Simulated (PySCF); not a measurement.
# The cost of calculations on B3NH6O

B3NH6O (SMILES BNBOB) has 11 atoms, and is taken here as neutral and with spin multiplicity 1. An NMR calculation at the B3LYP/pcSseg-2 level (264 basis functions) took 22 s in PySCF, on 1 thread of an Arm Neoverse V2. Every run below took under a minute.

Neighbour distances: B–O 1.33 to 1.35 Å, B–N 1.41 to 1.43 Å, N–H 1.02 Å, B–H 1.21 Å. NMR calculations, computed with PySCF 2.14.0 (with in-house routines). Settings: pcSseg-2 (264 functions); density fitting.

| Method | Mean H shielding (ppm) | HOMO–LUMO gap (eV) | Wall time | Hardware |
| --- | --- | --- | --- | --- |
| B97-D | 26.04 | 5.45 | 31 s | 1 thread, Arm Neoverse V2 |
| PBE | 25.58 | 5.25 | 32 s | 1 thread, Arm Neoverse V2 |
| B3LYP | 26.02 | 7.15 | 22 s | 1 thread, Arm Neoverse V2 |
| PBE0 | 25.78 | 7.61 | 27 s | 1 thread, Arm Neoverse V1 |

On like hardware and at like settings, B3LYP took about 0.69 times as long as PBE. A ratio under one can come from fewer iterations or a quieter host. No ratio to PBE is drawn for PBE0, since the runs differ in hardware.

Times are wall-clock times, each measured once on a shared host, where other jobs can slow it. Results belong to these settings; their convergence is not shown here.
